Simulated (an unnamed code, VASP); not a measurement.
# Au10: results and run times by method

The system is a slab of composition Au10. A relaxation of the atoms at the r²SCAN level (10 atoms, 12×9×1 k mesh) needed 12 min in the unnamed code, on 2 threads of an Arm Neoverse V1.

Starting cell: 10 atoms, edges of 2.916, 4.124 and 28.123 Å, angles of 90°. Relaxation of the atoms, run with the unnamed code. Settings: plane waves to 500 eV with PAW; a 12×9×1 k mesh; no spin polarisation. r²SCAN took 12 min on 2 threads of an Arm Neoverse V1. Result: no gap.

Another structure of this composition: 10 atoms, edges of 2.888, 4.084 and 27.994 Å, angles of 90°. Single point with forces and stress, run with VASP 6.6.1. Settings: plane waves to 520 eV with PAW (Au); a 12×9×1 k mesh; no spin polarisation; PBEsol. Result: no gap, largest force 0.011 eV/Å.

The r²SCAN run was launched with `dft run input.yaml --threads 2 --pin off --max-ram 5120MiB --backend cpu --events-out ev --progress --plain --runs-dir out`.

Each time is the wall time of a single run on a host shared with other jobs, which makes it rough. The times of the unnamed code are those of a development build of December 2026. The results hold for the settings shown, and need not be converged.
